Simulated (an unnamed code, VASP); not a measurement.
What r²SCAN cost for CuB2

The system is a crystal of composition CuB2. A relaxation of cell and atoms at the r²SCAN level (3 atoms, 8×8×8 k mesh) finished in 27 s in the unnamed code, on 1 thread of an Arm Neoverse V2.

Starting cell: 3 atoms, space group Fm-3m, edges of 3.511 Å, angles of 120°, 120° and 90°, 10.20 Å³ per atom. Relaxation of cell and atoms, run with the unnamed code. Settings: plane waves to 500 eV with PAW; an 8×8×8 k mesh; no spin polarisation. r²SCAN took 27 s on 1 thread of an Arm Neoverse V2. Result: relaxed volume 8.74 Å³/atom, no gap.

Another cell: 3 atoms, space group Fm-3m, edges of 3.324 Å, angles of 60°, 8.66 Å³ per atom. Single point, computed with VASP 6.6.1. Settings: plane waves to 600 eV with PAW (B, Cu); a 6×6×6 k mesh; no spin polarisation; PBEsol. Result: no gap, pressure 0.0 GPa.

A busy host probably lengthened the run of PBEsol.

The r²SCAN run was launched with:
    dft run input.yaml --threads 1 --pin off --max-ram 2560MiB --backend cpu --events-out ev --progress --plain --runs-dir out

Each time is the wall time of a single run on a shared host, where other jobs can slow it. The unnamed code was a development build of December 2026, and later builds may differ in speed. The results hold for the settings shown, and need not be converged.
